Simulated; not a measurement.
# What HF and r²SCAN cost for CH5AlOSi

CH5AlOSi has 9 atoms, and is taken here as neutral and with spin multiplicity 1. A run at the r²SCAN-D4/def2-SVP level (89 basis functions) took 1.5 s, on 2 threads of an Arm Neoverse V1. Every run below took under ten seconds.

Neighbour distances include: Al–Si 2.50 Å, Al–O 1.66 Å, Si–C 1.76 Å, Al–H 1.57 Å. Single points, computed with an electronic-structure code. Each one ran with 2 threads of an Arm Neoverse V1.
- r²SCAN-D4 (def2-SVP, 89 functions; no search from other starts): 1.5 s; energy −647.81540 hartree
- HF (STO-3G, 33 functions): 0.12 s; energy −638.61356 hartree

No cost ratio is given, since the runs differ in settings.

The r²SCAN-D4/def2-SVP run was launched with `dft run input.yaml --threads 2 --pin off --max-ram 4350MiB --events-out events.jsonl --progress --plain --runs-dir runs`.

Times are wall-clock times, each measured once on a shared host, where other jobs can slow it. The program was a development build of December 2026, and later builds may differ in speed. Unless noted, its times include a search for a lower state from other starts. The results hold for the settings shown, and need not be converged.
